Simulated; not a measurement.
# The cost of calculations on C3H6BrN

C3H6BrN (SMILES CC(=N)CBr) has 11 atoms, and is taken here as neutral and with spin multiplicity 1. A run at the CCSD(T)/def2-TZVPP level (256 basis functions) finished in 4.0 min, on 4 threads of an Arm Neoverse V2. Every run below took under five minutes.

Neighbour distances include: C–Br 1.95 Å, C–N 1.27 Å, C–C 1.50 Å, N–H 1.02 Å. Single points, computed with an electronic-structure code. Each run used 4 threads of an Arm Neoverse V2.

| Method | Basis | Energy (hartree) | Correlation energy (hartree) | HOMO–LUMO gap (eV) | Dipole (D) | Wall time | Notes |
| --- | --- | --- | --- | --- | --- | --- | --- |
| PBE-D4 | def2-TZVPP (256 functions) | −2746.29056 | – | 4.31 | 2.41 | 2.4 s | also forces |
| r²SCAN-D4 | def2-TZVPP (256 functions) | −2746.77754 | – | 4.82 | 2.51 | 4.7 s | also forces |
| B3LYP-D4 | def2-TZVPP (256 functions) | −2746.94244 | – | 6.36 | 2.48 | 4.6 s | also forces |
| PBE0-D4 | def2-TZVPP (256 functions) | −2746.39576 | – | 6.84 | – | 3.0 s |  |
| ωB97X-V | def2-TZVPP (256 functions) | −2746.60812 | – | 11.57 | – | 7.5 s |  |
| B2PLYP | def2-TZVPP (256 functions) | −2746.35864 | – | – | – | 6.0 s | 13 frozen orbitals |
| MP2 | def2-QZVPP (497 functions) | −2745.42419 | −1.34857 | – | – | 26 s | 13 frozen orbitals |
| CCSD(T) | def2-TZVPP (256 functions) | −2745.08009 | −1.06169 | – | – | 4.0 min | 13 frozen orbitals |

On like hardware and at like settings, r²SCAN-D4/def2-TZVPP took about 2.0 times as long as PBE-D4/def2-TZVPP, and B3LYP-D4/def2-TZVPP about 2.0 times. No ratio to PBE-D4/def2-TZVPP is drawn for the other higher levels, since the runs differ in settings.

The CCSD(T)/def2-TZVPP run was launched with `dft run in.yaml --threads 4 --pin off --events-out ev --progress --plain --max-ram 10444MiB`.

Times are wall-clock times, each measured once on a shared host, where other jobs can slow it. The times of the program are those of a development build of December 2026. Unless noted, its times include a search for a lower state from other starts. The results hold for the settings shown, and need not be converged.
